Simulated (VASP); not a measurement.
What PBE and r²SCAN cost for PrC

The system is a crystal of composition PrC. A run at the r²SCAN level (2 atoms, 10×10×10 k mesh) needed 11 min in VASP, with 1 MPI rank on an AMD EPYC (Zen 5).

Cell: 2 atoms, space group F-43m, edges of 3.854 Å, angles of 60°, 20.23 Å³ per atom. Single points, run with VASP 6.6.1.

Method  Basis                k mesh    Gap (eV)  Pressure (GPa)  Net moment (μB)  Wall time  Hardware                      Notes
PBE     PAW (C, Pr), 600 eV  12×12×12  none      −1.0            –                43 s       1 MPI rank, Intel Xeon        no spin polarisation
r²SCAN  PAW (C, Pr), 800 eV  10×10×10  none      2.2             1.05             11 min     1 MPI rank, AMD EPYC (Zen 5)  spin-polarised; also populations

No cost ratio is given, since the runs differ in hardware and settings. The time of r²SCAN includes a first step with PBE, which took 3.0 min.

Each step of the r²SCAN run was launched with:
    mpirun -np 1 vasp_std > vasp.out

Times are wall-clock times, each measured once on a host shared with other jobs, which makes it rough. Some runs may not have reached the lowest state. The results hold for the settings shown, and need not be converged.
